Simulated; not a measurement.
# The cost of calculations on AlBSiH5

AlBSiH5 has 8 atoms, and is taken here as neutral and with spin multiplicity 2. A run at the CCSD(T)/def2-TZVPP level (185 basis functions) needed 5.3 min, on 2 threads of an Intel Xeon Platinum 8259CL (Cascade Lake).

Neighbour distances include: Al–Si 2.63 Å, B–Si 1.98 Å, Al–B 1.99 Å, Si–H 1.49 to 1.58 Å. Single points, run with an electronic-structure code. Settings: def2-TZVPP (185 functions); unrestricted. Hardware for each run: 2 threads of an Intel Xeon Platinum 8259CL (Cascade Lake).

| Method | Energy (hartree) | Correlation energy (hartree) | Wall time | Notes |
| --- | --- | --- | --- | --- |
| PBE-D4 | −559.38050 | – | 5.5 s |  |
| r²SCAN-D4 | −559.64217 | – | 10 s |  |
| B3LYP-D4 | −559.77272 | – | 6.5 s |  |
| PBE0-D4 | −559.44098 | – | 8.0 s |  |
| ωB97M-V | −559.63968 | – | 20 s |  |
| CCSD(T) | −558.74698 | −0.36815 | 5.3 min | 11 frozen orbitals |

No ratio to PBE-D4 is drawn for the higher levels, because of different settings or searches for a lower state.

The CCSD(T) run was launched with `dft run in.yaml --threads 2 --pin off --events-out ev --progress --plain --max-ram 4352MiB`.

Each time is the wall time of a single run on a shared host, where other jobs can slow it. The times of the program are those of a development build of December 2026. Unless noted, its times include a search for a lower state from other starts. Results belong to these settings; their convergence is not shown here.
